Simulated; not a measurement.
# Timings for AgSi23O48: PBEsol and HSE06

The system is a supercell of composition AgSi23O48 with a charge of −3 per cell. A run at the HSE06 level (72 atoms, 1×1×1 shifted k mesh) took 19 s, on one NVIDIA GB300 GPU and 8 threads of an Arm Neoverse V2. Every run below took under a minute.

Cell: 72 atoms, edges of 9.902, 9.902 and 10.886 Å, angles of 90°, 90° and 120°, 12.84 Å³ per atom. Single point with forces, populations and analysis of states, run with an electronic-structure code. Settings: plane waves to 420 eV with PAW; a 1×1×1 shifted k mesh; no spin polarisation; symmetry off. HSE06 took 19 s on one NVIDIA GB300 GPU and 8 threads of an Arm Neoverse V2. Result: gap 4.49 eV, largest force 0.827 eV/Å.

The forces show that the atoms are well away from equilibrium.

Starting cell: 72 atoms, edges of 9.902, 9.902 and 10.886 Å, angles of 90°, 90° and 120°, 12.84 Å³ per atom. Its atoms' positions may differ from those above. Relaxation of the atoms, computed with an electronic-structure code. Further output: populations. Settings: plane waves to 420 eV with PAW; a 1×1×1 shifted k mesh; no spin polarisation; symmetry off. PBEsol took 18 s on one NVIDIA GB300 GPU and 8 threads of an Arm Neoverse V2. Result: gap 2.85 eV.

The HSE06 run was launched with `dft run in.yaml --threads 8 --pin off --max-ram 118750MiB --runs-dir r --events-out ev --progress --plain --backend cuda --devices 0,`.

Times are wall-clock times, each measured once on a host shared with other jobs, which makes it rough. Other jobs may have used the GPU too. The program was a development build of December 2026, and later builds may differ in speed. Gaps lie between the cell's highest filled and lowest empty level on the k mesh. The 1×1×1 mesh is coarse, and a denser one would cost more. Results belong to these settings; their convergence is not shown here.
